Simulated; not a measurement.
# How long does CCSD(T) take for BH3S2O?

BH3S2O (SMILES OB(S)S) has 7 atoms, and is taken here as neutral and with spin multiplicity 1. A run at the CCSD(T)/def2-QZVPP level (344 basis functions) needed 6.0 s, on one NVIDIA H100 GPU and 2 threads of an AMD EPYC 7R13 (Zen 3). Every run below took under ten seconds.

Neighbour distances: B–S 1.81 to 1.82 Å, B–O 1.36 Å, S–H 1.34 Å, O–H 0.96 Å. Single points, run with an electronic-structure code.

| Method | Basis | Energy (hartree) | Correlation energy (hartree) | HOMO–LUMO gap (eV) | Dipole (D) | Wall time | Hardware | Notes |
| --- | --- | --- | --- | --- | --- | --- | --- | --- |
| PBE-D4 | def2-TZVPP (188 functions) | −897.98667 | – | 5.22 | 0.90 | 2.2 s | 2 threads, AMD EPYC 7R13 (Zen 3) | also forces |
| r²SCAN-D4 | def2-TZVPP (188 functions) | −898.33943 | – | 5.91 | 0.91 | 3.6 s | 2 threads, AMD EPYC 7R13 (Zen 3) | also forces |
| B3LYP-D4 | def2-TZVPP (188 functions) | −898.49347 | – | 6.78 | 0.89 | 3.1 s | 2 threads, AMD EPYC 7R13 (Zen 3) | also forces |
| PBE0-D4 | def2-TZVPP (188 functions) | −898.05650 | – | 7.35 | – | 2.5 s | 2 threads, AMD EPYC 7R13 (Zen 3) |  |
| ωB97M-V | def2-TZVPP (188 functions) | −898.36589 | – | 11.20 | 0.92 | 7.5 s | 2 threads, AMD EPYC 7R13 (Zen 3) | also forces |
| B2PLYP | def2-TZVPP (188 functions) | −898.11662 | – | – | – | 4.3 s | 2 threads, AMD EPYC 7R13 (Zen 3) | 12 frozen orbitals |
| CCSD(T) | def2-TZVPP (188 functions) | −897.30331 | −0.76376 | – | – | 2.2 s | 1 × NVIDIA H100 + 2 threads, AMD EPYC 7R13 (Zen 3) | 12 frozen orbitals |
| CCSD(T) | def2-QZVPP (344 functions) | −897.38476 | −0.81829 | – | – | 6.0 s | 1 × NVIDIA H100 + 2 threads, AMD EPYC 7R13 (Zen 3) | 12 frozen orbitals |

With matching settings and hardware, ωB97M-V/def2-TZVPP took about 2.1 times as long as r²SCAN-D4/def2-TZVPP. No ratio to r²SCAN-D4/def2-TZVPP is drawn for some of the others, since the runs differ in hardware or settings.

The CCSD(T)/def2-QZVPP run was launched with `dft run in.yaml --threads 2 --pin off --events-out ev --progress --plain --max-ram 20480MiB --backend cuda --devices 0, --max-vram 18GiB`.

Each time is the wall time of a single run on a shared host, where other jobs can slow it. Other jobs may have used the GPU too. The times of the program are those of a development build of December 2026. Unless noted, its times include a search for a lower state from other starts. Results belong to these settings; their convergence is not shown here.
